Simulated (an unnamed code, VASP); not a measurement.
# How long does r²SCAN take for Ti2Ge?

The system is a crystal of composition Ti2Ge. A relaxation of cell and atoms at the r²SCAN level (3 atoms, 6×6×6 k mesh) took 20 s in the unnamed code, on 1 thread of a virtual AMD Turin (Zen 5).

Starting cell: 3 atoms, space group R-3m, edges of 5.518 Å, angles of 34.9°, 16.34 Å³ per atom. Relaxation of cell and atoms, computed with the unnamed code. Settings: plane waves to 500 eV with PAW; a 6×6×6 k mesh; no spin polarisation. r²SCAN took 20 s on 1 thread of a virtual AMD Turin (Zen 5). Result: relaxed volume 18.13 Å³/atom, no gap.

Another cell: 3 atoms, space group R-3m, edges of 5.269 Å, angles of 40.2°, 18.29 Å³ per atom. Single point with forces and stress, computed with VASP 6.6.1. Settings: plane waves to 500 eV with PAW (Ge_d, Ti_sv); a 13×13×13 k mesh; no spin polarisation; PBE. Result: no gap, pressure 0.1 GPa, largest force 0.012 eV/Å.

The r²SCAN run was launched with `dft run input.yaml --threads 1 --pin off --max-ram 2560MiB --backend cpu --events-out ev --progress --plain --runs-dir out`.

Each time is the wall time of a single run on a host shared with other jobs, which makes it rough. The times of the unnamed code are those of a development build of December 2026. The results hold for the settings shown, and need not be converged.
